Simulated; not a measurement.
# Zr7O16 at 3 levels of theory: results, times and hardware

The system is a supercell of composition Zr7O16 with a charge of −2 per cell. A run at the HSE06 level (23 atoms, 1×1×1 shifted k mesh) needed 58 s, on one NVIDIA H100 GPU and 2 threads of an AMD EPYC 7R13 (Zen 3), building on an earlier run.

Cell: 23 atoms, edges of 7.358 Å, angles of 121°, 121° and 88.2°, 12.05 Å³ per atom. Single points with forces, computed with an electronic-structure code. Settings: a 1×1×1 shifted k mesh; spin-polarised; total moment held. Hardware for each run: one NVIDIA H100 GPU and 2 threads of an AMD EPYC 7R13 (Zen 3).
- PBE (plane waves to 550 eV with PAW (an earlier set)): 8.6 s; gap 0.09 eV, largest force 0.006 eV/Å, net moment 2.00 μB
- r²SCAN (plane waves to 500 eV with PAW (an earlier set)): 3.8 s; gap 0.15 eV, largest force 0.152 eV/Å, net moment 2.00 μB
- HSE06 (plane waves to 420 eV with PAW (an earlier set); started from an earlier run; also populations, field gradients and analysis of states): 58 s; gap 0.77 eV, largest force 0.411 eV/Å, net moment 2.00 μB

No ratio to PBE is drawn for r²SCAN or HSE06, since the runs differ in settings. At one k point in this cell, the results of HSE06 may be off.

Times are wall-clock times, each measured once on a host shared with other jobs, which makes it rough. Other jobs may have used the GPU too. The times of the program are those of a development build of December 2026. With spin, its times can include a search for a lower state. Gaps lie between the cell's highest filled and lowest empty level on the k mesh. The 1×1×1 mesh is coarse, and a denser one would cost more. The results hold for the settings shown, and need not be converged.
